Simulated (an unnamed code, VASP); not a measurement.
MnNi at 2 levels of theory: results, times and hardware

The system is a crystal of composition MnNi. A relaxation of cell and atoms at the r²SCAN level (2 atoms, 6×6×6 k mesh) took 13 s in the unnamed code, on 1 thread of an Intel Xeon 6975P-C (Granite Rapids).

Starting cell: 2 atoms, space group Pm-3m, edges of 2.980 Å, angles of 90°, 13.23 Å³ per atom. Relaxation of cell and atoms, run with the unnamed code. Further output: populations. Settings: plane waves to 500 eV with PAW; a 6×6×6 k mesh; spin-polarised. r²SCAN took 13 s on 1 thread of an Intel Xeon 6975P-C (Granite Rapids). Result: relaxed volume 12.48 Å³/atom, no gap, net moment 4.85 μB.

Starting cell: 2 atoms, space group Pm-3m, edges of 2.796 Å, angles of 90°, 10.92 Å³ per atom. Relaxation of cell and atoms, run with VASP 6.6.1. Further output: populations. Settings: plane waves to 600 eV with PAW (Mn_pv, Ni); an 8×8×8 k mesh; spin-polarised; PBEsol. Result: relaxed volume 11.80 Å³/atom, no gap, net moment 4.26 μB.

The r²SCAN run was launched with:
    dft run input.yaml --threads 1 --pin off --max-ram 2560MiB --backend cpu --events-out ev --progress --plain --runs-dir out

Each time is the wall time of a single run on a shared host, where other jobs can slow it. The unnamed code was a development build of December 2026, and later builds may differ in speed. With spin, its times can include a search for a lower state. Some runs may not have reached the lowest state. The results hold for the settings shown, and need not be converged.
